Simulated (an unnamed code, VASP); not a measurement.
# CaZn2Si2: results and run times by method

The system is a crystal of composition CaZn2Si2. A run at the r²SCAN level (5 atoms, 7×7×7 k mesh) took 4.6 min in VASP, with 1 MPI rank on an AMD EPYC 7R13 (Zen 3).

Starting cell: 5 atoms, space group I4/mmm, edges of 5.863 Å, angles of 137.9°, 137.9° and 61.1°, 17.92 Å³ per atom. Relaxation of cell and atoms, computed with the unnamed code. Settings: plane waves to 420 eV with PAW; a 12×12×12 k mesh; no spin polarisation; PBE. Result: relaxed volume 18.31 Å³/atom, no gap.

Another cell: 5 atoms, space group I4/mmm, edges of 4.138, 4.138 and 6.082 Å, angles of 70.1°, 70.1° and 90°, 18.26 Å³ per atom. Single point with forces and stress, run with VASP 6.6.1. Settings: plane waves to 550 eV with PAW (Ca_sv, Si, Zn); a 7×7×7 k mesh; no spin polarisation. r²SCAN took 4.6 min with 1 MPI rank on an AMD EPYC 7R13 (Zen 3). Result: no gap, pressure −1.4 GPa, largest force 0.160 eV/Å.

The time of r²SCAN includes a first step with PBE, which took 61 s. A busy host probably lengthened the run of r²SCAN.

Each step of the r²SCAN run was launched with `mpirun -np 1 vasp_std > vasp.out`.

Each time is the wall time of a single run on a host shared with other jobs, which makes it rough. The unnamed code was a development build of December 2026. Results belong to these settings; their convergence is not shown here.
